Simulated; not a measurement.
C7H7: results and run times by method

C7H7 (SMILES [CH2]c1ccccc1) has 14 atoms, and is taken here as neutral and with spin multiplicity 2. A run at the CCSD(T)/def2-TZVPP level (315 basis functions) took 37 s, on one NVIDIA H100 GPU and 2 threads of an AMD EPYC 7R13 (Zen 3).

Neighbour distances: C–C 1.38 to 1.42 Å, C–H 1.08 Å. Single points, run with an electronic-structure code. Settings: unrestricted. Each run used one NVIDIA H100 GPU and 2 threads of an AMD EPYC 7R13 (Zen 3).

Method      Basis                       Energy (hartree)  Correlation energy (hartree)  Dipole (D)  Wall time  Notes
LDA         def2-TZVPP (315 functions)  −268.48973        –                             –           6.0 s
BLYP-D4     def2-TZVPP (315 functions)  −270.91949        –                             –           5.0 s
B97M-V      def2-TZVPP (315 functions)  −271.03054        –                             –           5.5 s
r²SCAN-D4   def2-TZVPP (315 functions)  −270.85677        –                             0.08        6.5 s      also forces
HSE06-D4    def2-TZVPP (315 functions)  −270.67548        –                             –           11 s
PBE0-D4     def2-TZVPP (315 functions)  −270.69205        –                             –           9.0 s
r²SCANh-D4  def2-TZVPP (315 functions)  −270.84544        –                             –           8.5 s
PBE-QIDH    def2-TZVPP (315 functions)  −270.62729        –                             –           8.0 s      7 frozen orbitals
MP2         def2-QZVPP (609 functions)  −270.35150        −1.10488                      –           10 s       7 frozen orbitals
RPA@PBE     def2-TZVPP (315 functions)  −270.91454        −1.75786                      –           6.5 s      7 frozen orbitals
CCSD(T)     def2-TZVPP (315 functions)  −270.39760        −1.16222                      –           37 s       7 frozen orbitals

No ratio to LDA/def2-TZVPP is drawn for the higher levels, because of different settings or searches for a lower state. ⟨S²⟩ of the unrestricted determinant reaches 1.31, against 0.75 for a pure spin state.

The CCSD(T)/def2-TZVPP run was launched with:
    dft run in.yaml --threads 2 --pin off --events-out ev --progress --plain --max-ram 32768MiB --backend cuda --devices 0, --max-vram 18GiB

Times are wall-clock times, each measured once on a shared host, where other jobs can slow it. Other jobs may have used the GPU too. The times of the program are those of a development build of December 2026. Unless noted, its times include a search for a lower state from other starts. Results belong to these settings; their convergence is not shown here.
